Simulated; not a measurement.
# Timings for Pt3B: PBE, CCSD(T) and more

Pt3B has 4 atoms, and is taken here as neutral and with spin multiplicity 4, which need not be its ground state. A run at the CCSD(T)/def2-SVP level (110 basis functions) needed 75 s, on 4 threads of an Arm Neoverse V1, building on an earlier run. Every run below took under five minutes.

Neighbour distances: Pt–Pt 2.64 Å, Pt–B 1.88 to 2.07 Å. Single points, computed with an electronic-structure code. Settings: unrestricted; no search from other starts; core potential; started from an earlier run. Each one ran with 4 threads of an Arm Neoverse V1.

| Method | Basis | Energy (hartree) | Correlation energy (hartree) | Wall time | Notes |
| --- | --- | --- | --- | --- | --- |
| LDA | def2-TZVP (151 functions) | −382.16258 | – | 2.4 s |  |
| PBE-D4 | def2-TZVP (151 functions) | −383.03789 | – | 7.0 s |  |
| r²SCAN-D4 | def2-TZVP (151 functions) | −383.06353 | – | 16 s |  |
| CAM-B3LYP-D4 | def2-TZVP (151 functions) | −382.69432 | – | 20 s |  |
| PBE0-D4 | def2-TZVP (151 functions) | −382.83872 | – | 18 s |  |
| ωB97M-V | def2-TZVP (151 functions) | −382.57429 | – | 82 s |  |
| MP2 | def2-TZVP (151 functions) | −381.38928 | −1.47579 | 9.0 s | 1 frozen orbital |
| RPA@PBE | def2-TZVP (151 functions) | −381.72609 | −1.95695 | 9.5 s | 1 frozen orbital |
| CCSD(T) | def2-SVP (110 functions) | −381.01419 | −1.15814 | 75 s | 1 frozen orbital |

No ratio to PBE-D4/def2-TZVP is drawn for the higher levels, because of different settings or a start from an earlier run.

The CCSD(T)/def2-SVP run was launched with `dft run in.yaml --threads 4 --pin off --events-out ev --progress --plain --max-ram 3916MiB`.

Times are wall-clock times, each measured once on a shared host, where other jobs can slow it. The program was a development build of December 2026, and later builds may differ in speed. Results belong to these settings; their convergence is not shown here.
